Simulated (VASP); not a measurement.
# CaCr: results and run times by method

The system is a periodic cell of composition CaCr. A run at the r²SCAN level (2 atoms, 3×3×2 shifted k mesh) needed 31 s in VASP, with 1 MPI rank on an AMD EPYC 7R13 (Zen 3). Every run below took under a minute.

Cell: 2 atoms, space group P1, edges of 3.171, 3.051 and 4.768 Å, angles of 92.2°, 89.7° and 120.6°, 19.83 Å³ per atom. Single points with forces and stress, run with VASP 6.6.1. Settings: a 3×3×2 shifted k mesh; no spin polarisation.

| Method | Basis | Gap (eV) | Pressure (GPa) | Largest force (eV/Å) | Wall time | Hardware | Notes |
| --- | --- | --- | --- | --- | --- | --- | --- |
| PBE | PAW (Ca_sv, Cr_pv), 500 eV | none | 1.7 | 0.856 | 6.5 s | 1 MPI rank, Intel Xeon | also fields on a grid |
| r²SCAN | PAW (Ca_sv, Cr_pv), 550 eV | none | 0.8 | 0.873 | 31 s | 1 MPI rank, AMD EPYC 7R13 (Zen 3) |  |

No cost ratio is given, since the runs differ in hardware and settings. The forces show that the atoms are well away from equilibrium. The time of r²SCAN includes a first step with PBE, which took 6.8 s.

Each step of the r²SCAN run was launched with `mpirun -np 1 vasp_std > vasp.out`.

Each time is the wall time of a single run on a shared host, where other jobs can slow it. The 3×3×2 mesh is coarse, and a denser one would cost more. Results belong to these settings; their convergence is not shown here.
